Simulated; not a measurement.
How long does PBE0 take for TiH2SOCl2?

TiH2SOCl2 (SMILES [OH][Ti]([SH])([Cl])[Cl]) has 7 atoms, and is taken here as neutral and with spin multiplicity 3, which need not be its ground state. A run at the PBE0-D4/def2-TZVPD level (244 basis functions) finished in 74 s, on 4 threads of an Arm Neoverse V2. Every run below took under five minutes.

Neighbour distances include: Ti–Cl 2.15 to 2.27 Å, Ti–S 2.20 Å, Ti–O 1.74 Å, S–H 1.41 Å. The geometry need not be a minimum. Single point with forces, run with an electronic-structure code. Settings: STO-3G (52 functions); unrestricted. ωB97 took 7.5 s on 4 threads of an Arm Neoverse V2. Result: energy −2220.41350 hartree, dipole 6.45 D.

Another geometry was used too. Neighbour distances include: Ti–Cl 2.01 to 2.02 Å, Ti–S 2.09 Å, Ti–O 1.60 Å, S–H 1.24 Å. The geometry need not be a minimum. Single point with forces, run with an electronic-structure code. Settings: def2-TZVPD (244 functions); restricted open-shell. PBE0-D4 took 74 s on 4 threads of an Arm Neoverse V2. Result: energy −2243.85924 hartree, dipole 2.88 D.

The PBE0-D4/def2-TZVPD run was launched with:
    dft run in.yaml --threads 4 --pin off --events-out ev --progress --plain --max-ram 10444MiB

Times are wall-clock times, each measured once on a host shared with other jobs, which makes it rough. The times of the program are those of a development build of December 2026. Unless noted, its times include a search for a lower state from other starts. The results hold for the settings shown, and need not be converged.
